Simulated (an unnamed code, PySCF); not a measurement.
# Timings for C2H8F2SSi2: r²SCAN, CCSD(T) and more

C2H8F2SSi2 (SMILES CC[SiH](F)S[SiH2]F) has 15 atoms, and is taken here as neutral and with spin multiplicity 1. A run at the CCSD(T)/def2-SVP level (150 basis functions) took 37 s in the unnamed code, on 4 threads of an Arm Neoverse V1.

Neighbour distances include: Si–S 2.14 to 2.16 Å, Si–F 1.63 Å, Si–C 1.86 Å, C–C 1.53 Å. Single points, computed with the unnamed code. Each run used 4 threads of an Arm Neoverse V1.
- MP2 (def2-TZVPP, 362 functions; 19 frozen orbitals): 12 s; energy −1256.29814 hartree, correlation energy −1.26835 hartree
- CCSD(T) (def2-SVP, 150 functions; 19 frozen orbitals): 37 s; energy −1255.40526 hartree, correlation energy −1.07334 hartree

No ratio is drawn from the two times, since the runs differ in settings.

Another geometry was used too. Neighbour distances include: Si–S 2.14 to 2.15 Å, Si–F 1.61 to 1.62 Å, Si–C 1.89 Å, C–C 1.53 Å. NMR calculation with field gradients and fields on a grid, computed with PySCF 2.14.0 (with in-house routines). Settings: pcSseg-1 (180 functions); density fitting; PBE0. Result: mean C shielding 175.1 ppm, mean H shielding 28.84 ppm, HOMO–LUMO gap 7.54 eV.

Neighbour distances include: Si–S 2.14 to 2.15 Å, Si–F 1.61 to 1.62 Å, Si–C 1.89 Å, C–C 1.53 Å. Single point, run with the unnamed code. Settings: def2-SVP (150 functions); no search from other starts. r²SCAN-D4 took 2.3 s on 4 threads of an Arm Neoverse V1. Result: energy −1257.33834 hartree.

The CCSD(T)/def2-SVP run was launched with `dft run input.yaml --threads 4 --pin off --max-ram 7830MiB --events-out events.jsonl --progress --plain --runs-dir runs`.

Times are wall-clock times, each measured once on a shared host, where other jobs can slow it. The unnamed code was a development build of December 2026, and later builds may differ in speed. Unless noted, its times include a search for a lower state from other starts. The results hold for the settings shown, and need not be converged.
